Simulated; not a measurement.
# What HF and r²SCAN cost for CH7InMgSi

CH7InMgSi has 11 atoms, and is taken here as neutral and with spin multiplicity 1. A run at the r²SCAN-D4/def2-SVP level (111 basis functions) needed 2.8 s, on 2 threads of an Arm Neoverse V1. Every run below took under ten seconds.

Neighbour distances include: In–Si 2.99 Å, Mg–In 3.33 Å, Si–C 1.93 Å, Si–H 1.51 Å. No bond of normal length joins CH6InMgSi and H, which come within 2.26 Å. Single points, computed with an electronic-structure code. Each run used 2 threads of an Arm Neoverse V1.
- r²SCAN-D4 (def2-SVP, 111 functions; no search from other starts; core potential): 2.8 s; energy −721.72880 hartree
- HF (STO-3G, 57 functions): 0.50 s; energy −6206.85342 hartree

No cost ratio is given, since the runs differ in settings.

The r²SCAN-D4/def2-SVP run was launched with `dft run input.yaml --threads 2 --pin off --max-ram 4350MiB --events-out events.jsonl --progress --plain --runs-dir runs`.

Each time is the wall time of a single run on a host shared with other jobs, which makes it rough. The times of the program are those of a development build of December 2026. Unless noted, its times include a search for a lower state from other starts. The results hold for the settings shown, and need not be converged.
